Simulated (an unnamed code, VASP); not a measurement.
# What PBE and G₀W₀@PBE cost for BeCl2

The system is a crystal of composition BeCl2. A run at the G₀W₀@PBE level (3 atoms, 6×6×4 k mesh) took 67 s in the unnamed code, on one NVIDIA H100 GPU and 2 threads of an AMD EPYC 7R13 (Zen 3).

Cell: 3 atoms, space group P-3m1, edges of 3.247, 3.247 and 5.705 Å, angles of 90°, 90° and 120°, 17.36 Å³ per atom. Single points, run with the unnamed code. Settings: no spin polarisation.

| Method | Basis | k mesh | Gap (eV) | Pressure (GPa) | Largest force (eV/Å) | Wall time | Hardware | Notes |
| --- | --- | --- | --- | --- | --- | --- | --- | --- |
| PBE | PAW, 420 eV | 6×6×4 | 5.81 | 1.5 | 0.053 | 0.54 s | 4 threads, Arm Neoverse V1 | also forces, stress and fields on a grid |
| r²SCAN | PAW, 500 eV | 12×12×4 | 6.46 | 0.8 | 0.037 | 4.2 s | 2 threads, Arm Neoverse V2 | also forces, stress and bands on a path |
| HSE06 | PAW, 420 eV | 6×6×4 | 7.15 | 0.1 | 0.197 | 29 s | 2 threads, Intel Xeon 6975P-C (Granite Rapids) | also forces, stress and bands on a path |
| PBE0 | PAW, 420 eV | 6×6×4 | 7.91 | 0.2 | 0.189 | 28 s | 2 threads, Intel Xeon 6975P-C (Granite Rapids) | also forces, stress and bands on a path |
| G₀W₀@HSE06 | PAW, 420 eV | 6×6×4 | 8.64 | – | – | 50 s | 1 × NVIDIA H100 + 2 threads, AMD EPYC 7R13 (Zen 3) | 285 empty bands; screening to 180 eV; contour deformation |
| G₀W₀@PBE | PAW, 420 eV | 6×6×4 | 8.17 | – | – | 67 s | 1 × NVIDIA H100 + 2 threads, AMD EPYC 7R13 (Zen 3) | 554 empty bands; screening to 260 eV; contour deformation |
| G₀W₀@PBE0 | PAW, 420 eV | 6×6×4 | 8.84 | – | – | 68 s | 1 × NVIDIA H100 + 2 threads, AMD EPYC 7R13 (Zen 3) | 285 empty bands; screening to 180 eV; contour deformation |

No ratio to PBE is drawn for the higher levels, since the runs differ in hardware and settings. The gap is 1.34 eV wider with HSE06 than with PBE. The 8.64 eV of G₀W₀@HSE06 is a quasiparticle gap; its starting point has 7.15 eV.

Starting cell: 3 atoms, space group P-3m1, edges of 3.232, 3.232 and 5.756 Å, angles of 90°, 90° and 120°, 17.36 Å³ per atom. Relaxation of cell and atoms, run with VASP 6.6.1. Settings: plane waves to 660 eV with PAW (Be, Cl); a 12×12×4 k mesh; no spin polarisation. r²SCAN+rVV10 result: relaxed volume 17.33 Å³/atom, gap 6.47 eV.

r²SCAN+rVV10 includes a first relaxation with PBE.

Each step of the r²SCAN+rVV10 run was launched with `mpirun -np 1 vasp_std > vasp.out`.

Each time is the wall time of a single run on a shared host, where other jobs can slow it. Other jobs may have used the GPU too. The unnamed code was a development build of December 2026, and later builds may differ in speed. Gaps are read on the k mesh, which can miss the band edges. Results belong to these settings; their convergence is not shown here.
